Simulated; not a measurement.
# Si2PH5F: results and run times by method

Si2PH5F (SMILES F[SiH2][P][SiH3]) has 9 atoms, and is taken here as neutral and with spin multiplicity 2. A run at the CCSD(T)/def2-SVP level (93 basis functions) took 6.9 s, on 2 threads of an Intel Xeon 6975P-C (Granite Rapids).

Neighbour distances: Si–P 2.24 to 2.26 Å, Si–F 1.63 Å, Si–H 1.49 to 1.50 Å. Single points, run with an electronic-structure code. Settings: unrestricted. Hardware for each run: 2 threads of an Intel Xeon 6975P-C (Granite Rapids).
- PBE0 (def2-TZVPD, 214 functions; also forces): 6.3 s; energy −1022.82744 hartree, dipole 1.84 D
- MP2 (def2-TZVPP, 227 functions; 16 frozen orbitals): 4.8 s; energy −1021.71300 hartree, correlation energy −0.62602 hartree
- CCSD(T) (def2-SVP, 93 functions; 16 frozen orbitals): 6.9 s; energy −1021.17522 hartree, correlation energy −0.54940 hartree

No ratio to PBE0/def2-TZVPD is drawn for MP2/def2-TZVPP or CCSD(T)/def2-SVP, since the runs differ in settings.

Another geometry was used too. Neighbour distances: Si–P 2.22 to 2.23 Å, Si–F 1.61 Å, Si–H 1.46 Å. Single point, run with an electronic-structure code. Settings: def2-SVP (93 functions); unrestricted; no search from other starts. r²SCAN-D4 took 2.4 s on 2 threads of an Intel Xeon 6975P-C (Granite Rapids). Result: energy −1022.72029 hartree.

The CCSD(T)/def2-SVP run was launched with `dft run input.yaml --threads 2 --pin off --max-ram 4350MiB --events-out events.jsonl --progress --plain --runs-dir runs`.

Each time is the wall time of a single run on a host shared with other jobs, which makes it rough. The times of the program are those of a development build of December 2026. Unless noted, its times include a search for a lower state from other starts. The results hold for the settings shown, and need not be converged.
